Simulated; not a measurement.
# Timings for Mo18TeS35: PBE, HSE06 and more

The system is a supercell of composition Mo18TeS35 with a charge of +1 per cell. A run at the HSE06 level (54 atoms, 1×1×1 shifted k mesh) finished in 74 s, on one NVIDIA H100 GPU and 2 threads of an AMD EPYC 7R13 (Zen 3), building on an earlier run. Every run below took under five minutes.

Cell: 54 atoms, edges of 9.367, 9.367 and 12.083 Å, angles of 90°, 90° and 120°, 17.00 Å³ per atom. Single points with forces, computed with an electronic-structure code. Settings: a 1×1×1 shifted k mesh; spin-polarised; total moment held. Each one ran with one NVIDIA H100 GPU and 2 threads of an AMD EPYC 7R13 (Zen 3).
- PBE (plane waves to 550 eV with PAW (an earlier set)): 4.3 s; gap 0.05 eV, largest force 0.004 eV/Å, net moment 1.00 μB
- r²SCAN (plane waves to 500 eV with PAW (an earlier set)): 17 s; gap 0.08 eV, largest force 0.360 eV/Å, net moment 1.00 μB
- HSE06 (plane waves to 420 eV with PAW (an earlier set); started from an earlier run; also populations, field gradients and analysis of states): 74 s; largest force 0.697 eV/Å

No ratio to PBE is drawn for r²SCAN or HSE06, since the runs differ in settings. At one k point in this cell, the results of HSE06 may be off.

Each time is the wall time of a single run on a shared host, where other jobs can slow it. Other jobs may have used the GPU too. The program was a development build of December 2026, and later builds may differ in speed. With spin, its times can include a search for a lower state. Gaps lie between the cell's highest filled and lowest empty level on the k mesh. The 1×1×1 mesh is coarse, and a denser one would cost more. Results belong to these settings; their convergence is not shown here.
